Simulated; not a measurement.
# How long does CCSD(T) take for C2H5BSi?

C2H5BSi has 9 atoms, and is taken here as neutral and with spin multiplicity 1. A run at the CCSD(T)/def2-TZVPP level (205 basis functions) finished in 46 s, on 2 threads of an Arm Neoverse V2. Every run below took under a minute.

Neighbour distances include: Si–C 1.96 Å, B–Si 1.89 Å, C–C 1.56 Å, B–C 1.37 to 1.94 Å. Single points, run with an electronic-structure code. Settings: def2-TZVPP (205 functions). Hardware for each run: 2 threads of an Arm Neoverse V2.

| Method | Energy (hartree) | Correlation energy (hartree) | HOMO–LUMO gap (eV) | Wall time | Notes |
| --- | --- | --- | --- | --- | --- |
| PBE-D4 | −393.20278 | – | – | 1.9 s |  |
| r²SCAN-D4 | −393.40386 | – | – | 4.3 s |  |
| B3LYP-D4 | −393.53331 | – | – | 2.4 s |  |
| PBE0-D4 | −393.24487 | – | 5.42 | 2.6 s |  |
| ωB97M-V | −393.41947 | – | – | 8.0 s |  |
| CCSD(T) | −392.80126 | −0.61608 | – | 46 s | 8 frozen orbitals |

With matching settings and hardware, r²SCAN-D4 took about 2.2 times as long as PBE-D4, ωB97M-V about 4.2 times and CCSD(T) about 24 times.

The CCSD(T) run was launched with `dft run in.yaml --threads 2 --pin off --events-out ev --progress --plain --max-ram 4352MiB`.

Times are wall-clock times, each measured once on a shared host, where other jobs can slow it. The program was a development build of December 2026, and later builds may differ in speed. Unless noted, its times include a search for a lower state from other starts. The results hold for the settings shown, and need not be converged.
